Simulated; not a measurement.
# The cost of calculations on CH7GeNSi

CH7GeNSi (SMILES C[NH+]=[Ge-][SiH3]) has 11 atoms, and is taken here as neutral and with spin multiplicity 1. A run at the r²SCAN-D4/def2-SVP level (113 basis functions) needed 2.5 s, on 2 threads of an Arm Neoverse V1.

Neighbour distances include: Ge–Si 2.43 Å, Ge–N 1.81 Å, C–N 1.45 Å, Si–H 1.47 Å. Single points, run with an electronic-structure code. Hardware for each run: 2 threads of an Arm Neoverse V1.

| Method | Basis | Energy (hartree) | Wall time | Notes |
| --- | --- | --- | --- | --- |
| r²SCAN-D4 | def2-SVP (113 functions) | −2463.03463 | 2.5 s | no search from other starts |
| HF | STO-3G (44 functions) | −2432.56560 | 0.24 s |  |

No ratio is drawn from the two times, since the runs differ in settings.

The r²SCAN-D4/def2-SVP run was launched with `dft run input.yaml --threads 2 --pin off --max-ram 4350MiB --events-out events.jsonl --progress --plain --runs-dir runs`.

Each time is the wall time of a single run on a shared host, where other jobs can slow it. The program was a development build of December 2026, and later builds may differ in speed. Unless noted, its times include a search for a lower state from other starts. Results belong to these settings; their convergence is not shown here.
